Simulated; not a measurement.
# How long does r²SCAN take for BSiNH3BrCl?

BSiNH3BrCl (SMILES [SiH2]=[NH+]B(Cl)Br) has 8 atoms, and is taken here with a charge of +1 and with spin multiplicity 1. A run at the r²SCAN-D4/def2-SVP level (111 basis functions) finished in 1.1 s, on 2 threads of an Intel Xeon 6975P-C (Granite Rapids). Every run below took under ten seconds.

Neighbour distances include: B–Br 1.88 Å, B–Cl 1.69 Å, Si–N 1.69 Å, B–N 1.47 Å. Single points, run with an electronic-structure code. Each one ran with 2 threads of an Intel Xeon 6975P-C (Granite Rapids).
- r²SCAN-D4 (def2-SVP, 111 functions; no search from other starts): 1.1 s; energy −3404.37020 hartree, HOMO–LUMO gap 2.76 eV
- HF (STO-3G, 49 functions): 0.18 s; energy −3364.64780 hartree

No ratio is drawn from the two times, since the runs differ in settings.

The r²SCAN-D4/def2-SVP run was launched with `dft run input.yaml --threads 2 --pin off --max-ram 4350MiB --events-out events.jsonl --progress --plain --runs-dir runs`.

Each time is the wall time of a single run on a host shared with other jobs, which makes it rough. The times of the program are those of a development build of December 2026. Unless noted, its times include a search for a lower state from other starts. The results hold for the settings shown, and need not be converged.
